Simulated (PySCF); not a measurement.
# The cost of calculations on C5H6ClFO2

C5H6ClFO2 (SMILES O=C1CC(Cl)CC(F)O1) has 15 atoms, and is taken here as neutral and with spin multiplicity 1. A TDDFT calculation at the PBE0/def2-SVPD level (244 basis functions) took 32 s in PySCF, on 1 thread of an Intel Xeon 6975P-C (Granite Rapids).

Neighbour distances include: C–Cl 1.80 Å, C–F 1.38 Å, C–O 1.19 to 1.39 Å, C–C 1.51 to 1.53 Å. TDDFT calculations with polarisability, computed with PySCF 2.14.0 (with in-house routines). Settings: density fitting.
- KT2 (MINI, 55 functions; 6 singlets): 15 s on 1 thread of an Arm Neoverse N1; lowest singlet excitation 5.03 eV, HOMO–LUMO gap 4.88 eV
- PBE0 (def2-SVPD, 244 functions; 1 singlet and 5 triplets): 32 s on 1 thread of an Intel Xeon 6975P-C (Granite Rapids); lowest singlet excitation 5.56 eV, HOMO–LUMO gap 7.64 eV

No ratio is drawn from the two times, since the runs differ in hardware and settings.

Each time is the wall time of a single run on a host shared with other jobs, which makes it rough. Results belong to these settings; their convergence is not shown here.
